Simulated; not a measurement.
# What PBE and CCSD(T) cost for Al2H3O4

Al2H3O4 has 9 atoms, and is taken here as neutral and with spin multiplicity 2. A run at the CCSD(T)/def2-TZVPP level (250 basis functions) took 12 s, on one NVIDIA H100 GPU and 4 threads of an AMD EPYC 7R13 (Zen 3). Every run below took under a minute.

Neighbour distances: Al–Al 2.60 Å, Al–O 1.67 to 2.05 Å, O–H 0.95 to 0.96 Å. The geometry need not be a minimum. Single points, computed with an electronic-structure code. Settings: unrestricted.

| Method | Basis | Energy (hartree) | Correlation energy (hartree) | Wall time | Hardware | Notes |
| --- | --- | --- | --- | --- | --- | --- |
| LDA | def2-TZVPP (250 functions) | −783.73506 | – | 2.3 s | 4 threads, AMD EPYC 7R13 (Zen 3) |  |
| PBE-D4 | def2-TZVPP (250 functions) | −787.38905 | – | 3.3 s | 4 threads, AMD EPYC 7R13 (Zen 3) |  |
| B97M-V | def2-TZVPP (250 functions) | −787.75683 | – | 10 s | 4 threads, AMD EPYC 7R13 (Zen 3) |  |
| r²SCAN-D4 | def2-TZVPP (250 functions) | −787.78511 | – | 6.5 s | 4 threads, AMD EPYC 7R13 (Zen 3) |  |
| B3LYP-D4 | def2-TZVPP (250 functions) | −788.02783 | – | 5.5 s | 4 threads, AMD EPYC 7R13 (Zen 3) |  |
| PBE0-D4 | def2-TZVPP (250 functions) | −787.42728 | – | 5.5 s | 4 threads, AMD EPYC 7R13 (Zen 3) |  |
| ωB97M-V | def2-TZVPP (250 functions) | −787.86115 | – | 12 s | 4 threads, AMD EPYC 7R13 (Zen 3) |  |
| B2PLYP | def2-TZVPP (250 functions) | −787.56064 | – | 8.1 s | 4 threads, AMD EPYC 7R13 (Zen 3) | 14 frozen orbitals |
| MP2 | def2-QZVPP (458 functions) | −786.67392 | −1.18101 | 5.5 s | 1 × NVIDIA H100 + 4 threads, AMD EPYC 7R13 (Zen 3) | 14 frozen orbitals |
| RPA@PBE | def2-TZVPP (250 functions) | −787.05076 | −1.66890 | 9.0 s | 4 threads, AMD EPYC 7R13 (Zen 3) | 14 frozen orbitals |
| CCSD(T) | def2-TZVPP (250 functions) | −786.59940 | −1.13665 | 12 s | 1 × NVIDIA H100 + 4 threads, AMD EPYC 7R13 (Zen 3) | 14 frozen orbitals |

No ratio to PBE-D4/def2-TZVPP is drawn for the higher levels, because of different hardware or settings or searches for a lower state.

Neighbour distances at the start: Al–Al 2.61 Å, Al–O 1.70 to 1.99 Å, O–H 0.95 to 0.96 Å. Geometry optimisation, computed with an electronic-structure code. Settings: def2-TZVP (216 functions); unrestricted. PBE0-D4 took 42 s on one NVIDIA H100 GPU and 4 threads of an AMD EPYC 7R13 (Zen 3). Result: energy −787.42207 hartree, dipole 2.88 D.

The CCSD(T)/def2-TZVPP run was launched with `dft run in.yaml --threads 4 --pin off --events-out ev --progress --plain --max-ram 46080MiB --backend cuda --devices 0, --max-vram 37GiB`.

Times are wall-clock times, each measured once on a host shared with other jobs, which makes it rough. Other jobs may have used the GPU too. The program was a development build of December 2026, and later builds may differ in speed. Unless noted, its times include a search for a lower state from other starts. Results belong to these settings; their convergence is not shown here.
